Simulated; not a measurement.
# How long does r²SCAN take for Sr2Yb2Ge3?

The system is a crystal of composition Sr2Yb2Ge3. A run at the r²SCAN level (7 atoms, 8×8×6 k mesh) took 97 s, on 1 thread of an AMD EPYC 9R45 (Zen 5). Every run below took under five minutes.

Starting cell: 7 atoms, space group C2/m, edges of 5.905, 5.905 and 7.165 Å, angles of 99.8°, 99.8° and 43.6°, 24.22 Å³ per atom. Relaxation of cell and atoms, computed with an electronic-structure code. Settings: plane waves to 420 eV with PAW; a 4×4×3 k mesh; no spin polarisation. PBE took 93 s on 1 thread of an AMD EPYC 9R45 (Zen 5). Result: relaxed volume 31.39 Å³/atom, no gap.

Another cell: 7 atoms, space group C2/m, edges of 8.828, 8.828 and 6.400 Å, angles of 101.6°, 101.6° and 26.9°, 31.55 Å³ per atom. Single point with forces and stress, run with an electronic-structure code. Settings: plane waves to 500 eV with PAW; an 8×8×6 k mesh; no spin polarisation. r²SCAN took 97 s on 1 thread of an AMD EPYC 9R45 (Zen 5). Result: no gap, pressure −0.8 GPa, largest force 0.159 eV/Å.

The r²SCAN run was launched with `dft run input.yaml --threads 1 --pin off --max-ram 2560MiB --backend cpu --events-out ev --progress --plain --runs-dir out`.

Times are wall-clock times, each measured once on a shared host, where other jobs can slow it. The program was a development build of December 2026, and later builds may differ in speed. The results hold for the settings shown, and need not be converged.
